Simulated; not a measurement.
# SiNH2O at 3 levels of theory: results, times and hardware

SiNH2O (SMILES N=[Si]O) has 5 atoms, and is taken here as neutral and with spin multiplicity 2. A run at the CCSD(T)/def2-TZVP level (111 basis functions) needed 35 s, on 1 thread of an Arm Neoverse V1.

Neighbour distances: Si–O 1.66 Å, Si–N 1.63 Å, O–H 0.97 Å, N–H 1.02 Å. Single points, computed with an electronic-structure code. Settings: unrestricted. Each one ran with 1 thread of an Arm Neoverse V1.
- PBE0 (def2-TZVPD, 138 functions; also forces): 7.2 s; energy −420.45801 hartree, dipole 0.10 D
- CCSD(T) (def2-TZVP, 111 functions; 7 frozen orbitals): 35 s; energy −420.03457 hartree, correlation energy −0.57148 hartree

No ratio is drawn from the two times, since the runs differ in settings.

Another geometry was used too. Neighbour distances: Si–O 1.61 Å, Si–N 1.63 Å, O–H 0.96 Å, N–H 1.01 Å. Single point, run with an electronic-structure code. Settings: def2-SVP (56 functions); unrestricted; no search from other starts. r²SCAN-D4 took 2.6 s on 1 thread of an Arm Neoverse V1. Result: energy −420.35833 hartree.

The CCSD(T)/def2-TZVP run was launched with `dft run input.yaml --threads 1 --pin off --max-ram 2610MiB --events-out events.jsonl --progress --plain --runs-dir runs`.

Times are wall-clock times, each measured once on a shared host, where other jobs can slow it. The times of the program are those of a development build of December 2026. Unless noted, its times include a search for a lower state from other starts. The results hold for the settings shown, and need not be converged.
